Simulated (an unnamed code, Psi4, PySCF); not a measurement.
The cost of calculations on C5H6S

C5H6S (SMILES Cc1ccsc1) has 12 atoms, and is taken here as neutral and with spin multiplicity 1. A run at the CCSD(T)/def2-TZVPP level (281 basis functions) finished in 4.6 min in the unnamed code, on 4 threads of an Arm Neoverse V1.

Neighbour distances: C–S 1.70 to 1.71 Å, C–C 1.36 to 1.49 Å, C–H 1.08 to 1.09 Å. Single points, computed with the unnamed code. Each run used 4 threads of an Arm Neoverse V1.

Method     Basis                       Energy (hartree)  Correlation energy (hartree)  HOMO–LUMO gap (eV)  Dipole (D)  Wall time  Notes
BLYP-D4    def2-TZVPP (281 functions)  −592.34308        –                             4.52                –           2.6 s
revPBE-D4  def2-TZVPP (281 functions)  −592.32490        –                             4.57                –           2.8 s
B97M-V     def2-TZVPP (281 functions)  −592.32321        –                             4.92                –           12 s
r²SCAN-D4  def2-TZVPP (281 functions)  −592.27324        –                             4.88                0.92        6.5 s      also forces
HSE06-D4   def2-TZVPP (281 functions)  −592.02933        –                             5.69                –           4.3 s
PBE0-D4    def2-TZVPP (281 functions)  −592.04865        –                             6.46                –           3.8 s
ωB97X-V    def2-TZVPP (281 functions)  −592.29490        –                             10.77               –           9.5 s
B2PLYP     def2-TZVPP (281 functions)  −592.10872        –                             –                   –           7.5 s      10 frozen orbitals
MP2        def2-QZVPP (535 functions)  −591.50492        −1.05319                      –                   –           42 s       10 frozen orbitals
RPA@PBE    def2-TZVPP (281 functions)  −591.96250        −1.58748                      –                   –           8.0 s      10 frozen orbitals
CCSD(T)    def2-TZVPP (281 functions)  −591.50545        −1.07332                      –                   –           4.6 min    10 frozen orbitals

With matching settings and hardware, B2PLYP/def2-TZVPP took about 2.9 times as long as BLYP-D4/def2-TZVPP, RPA@PBE/def2-TZVPP about 3.1 times and CCSD(T)/def2-TZVPP about 110 times. No ratio to BLYP-D4/def2-TZVPP is drawn for r²SCAN-D4/def2-TZVPP or MP2/def2-QZVPP, since the runs differ in settings.

Another geometry was used too. Neighbour distances: C–S 1.72 Å, C–C 1.37 to 1.50 Å, C–H 1.09 to 1.10 Å. NMR calculations, run with PySCF 2.14.0 (with in-house routines). Settings: pcSseg-1 (139 functions); density fitting. Each run used 1 thread of an Arm Neoverse V2.

Method  Mean C shielding (ppm)  Mean H shielding (ppm)  HOMO–LUMO gap (eV)
B97-D   73.5                    26.85                   4.54
PBE0    73.4                    26.61                   6.45

Neighbour distances: C–S 1.70 to 1.71 Å, C–C 1.36 to 1.49 Å, C–H 1.08 to 1.09 Å. Single points, computed with Psi4 1.11. Settings: cc-pVDZ (118 functions). Each one ran with 1 thread of an Intel Xeon 6975P-C (Granite Rapids).

Method      Energy (hartree)  Correlation energy (hartree)  HOMO–LUMO gap (eV)  Dipole (D)  Notes
M06-L       −592.31223        –                             4.94                0.95        also forces
DSD-PBEP86  −591.58342        –                             –                   –           10 frozen orbitals; density fitting for correlation
MP3         −591.20454        −0.84298                      –                   –           10 frozen orbitals

No ratio to M06-L is drawn for DSD-PBEP86 or MP3, since the runs differ in settings.

The CCSD(T)/def2-TZVPP run was launched with:
    dft run in.yaml --threads 4 --pin off --events-out ev --progress --plain --max-ram 10444MiB

Each time is the wall time of a single run on a host shared with other jobs, which makes it rough. The times of the unnamed code are those of a development build of December 2026. Unless noted, its times include a search for a lower state from other starts. The results hold for the settings shown, and need not be converged.
